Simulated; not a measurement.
What HF and r²SCAN cost for C5H6S

C5H6S (SMILES C=C1CC(=S)C1) has 12 atoms, and is taken here as neutral and with spin multiplicity 1. A run at the r²SCAN-D4/def2-SVP level (118 basis functions) finished in 1.4 s, on 4 threads of an Arm Neoverse V1. Every run below took under ten seconds.

Neighbour distances: C–S 1.61 Å, C–C 1.31 to 1.51 Å, C–H 1.08 to 1.09 Å. Single points, computed with an electronic-structure code. Each run used 4 threads of an Arm Neoverse V1.

Method     Basis                     Energy (hartree)  Wall time  Notes
r²SCAN-D4  def2-SVP (118 functions)  −591.84862        1.4 s      no search from other starts
HF         STO-3G (40 functions)     −583.59433        0.14 s

No ratio is drawn from the two times, since the runs differ in settings.

The r²SCAN-D4/def2-SVP run was launched with:
    dft run input.yaml --threads 4 --pin off --max-ram 8700MiB --events-out events.jsonl --progress --plain --runs-dir runs

Times are wall-clock times, each measured once on a shared host, where other jobs can slow it. The program was a development build of December 2026, and later builds may differ in speed. Unless noted, its times include a search for a lower state from other starts. The results hold for the settings shown, and need not be converged.
